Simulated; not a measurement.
InSiNH4 at 11 levels of theory: results, times and hardware

InSiNH4 has 7 atoms, and is taken here as neutral and with spin multiplicity 1. A run at the CCSD(T)/def2-TZVPP level (179 basis functions) finished in 56 s, on 2 threads of an Arm Neoverse V1. Every run below took under a minute.

Neighbour distances: In–N 2.11 Å, Si–N 1.71 Å, Si–H 1.49 to 1.50 Å, N–H 1.01 Å. Single points, run with an electronic-structure code. Settings: core potential. Hardware for each run: 2 threads of an Arm Neoverse V1.

Method     Basis                       Energy (hartree)  Correlation energy (hartree)  HOMO–LUMO gap (eV)  Dipole (D)  Wall time  Notes
LDA        def2-TZVPP (179 functions)  −534.90684        –                             3.28                –           1.2 s
BLYP-D4    def2-TZVPP (179 functions)  −536.81599        –                             3.27                –           2.3 s
B97M-V     def2-TZVPP (179 functions)  −536.78065        –                             3.61                –           11 s
r²SCAN-D4  def2-TZVPP (179 functions)  −536.87413        –                             3.83                2.05        5.5 s      also forces
HSE06-D4   def2-TZVPP (179 functions)  −536.66502        –                             4.39                –           3.3 s
PBE0-D4    def2-TZVPP (179 functions)  −536.67619        –                             5.13                –           3.0 s
ωB97X-V    def2-TZVPP (179 functions)  −536.77317        –                             8.91                –           9.5 s
B2PLYP     def2-TZVPP (179 functions)  −536.48713        –                             –                   –           6.0 s      10 frozen orbitals
MP2        def2-QZVPP (329 functions)  −535.84559        −0.82783                      –                   –           16 s       10 frozen orbitals
RPA@PBE    def2-TZVPP (179 functions)  −535.92819        −0.97161                      –                   –           6.0 s      10 frozen orbitals
CCSD(T)    def2-TZVPP (179 functions)  −535.65974        −0.65536                      –                   –           56 s       10 frozen orbitals

At the same numerical settings on the same kind of machine, B2PLYP/def2-TZVPP took about 4.8 times as long as LDA/def2-TZVPP, RPA@PBE/def2-TZVPP about 4.8 times and CCSD(T)/def2-TZVPP about 44 times. No ratio to LDA/def2-TZVPP is drawn for r²SCAN-D4/def2-TZVPP or MP2/def2-QZVPP, since the runs differ in settings.

The CCSD(T)/def2-TZVPP run was launched with:
    dft run in.yaml --threads 2 --pin off --events-out ev --progress --plain --max-ram 4352MiB

Times are wall-clock times, each measured once on a shared host, where other jobs can slow it. The times of the program are those of a development build of December 2026. Unless noted, its times include a search for a lower state from other starts. Results belong to these settings; their convergence is not shown here.
